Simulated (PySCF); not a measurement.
# C7H11N: results and run times by method

C7H11N (SMILES CC1CCC(C#N)C1) has 19 atoms, and is taken here as neutral and with spin multiplicity 1. An NMR calculation at the PBE0/pcSseg-1 level (191 basis functions) took 22 s in PySCF, on 1 thread of an Arm Neoverse V2. Every run below took under a minute.

Neighbour distances: C–N 1.14 Å, C–C 1.44 to 1.55 Å, C–H 1.09 to 1.10 Å. NMR calculations with field gradients, computed with PySCF 2.14.0 (with in-house routines). Settings: density fitting. Each run used 1 thread of an Arm Neoverse V2.

| Method | Basis | Mean C shielding (ppm) | Mean H shielding (ppm) | HOMO–LUMO gap (eV) | Wall time |
| --- | --- | --- | --- | --- | --- |
| BHandHLYP | 6-31G-J (140 functions) | 145.9 | 31.37 | 12.46 | 15 s |
| PBE0 | pcSseg-1 (191 functions) | 139.1 | 29.98 | 9.65 | 22 s |

No ratio is drawn from the two times, since the runs differ in settings.

Each time is the wall time of a single run on a host shared with other jobs, which makes it rough. Results belong to these settings; their convergence is not shown here.
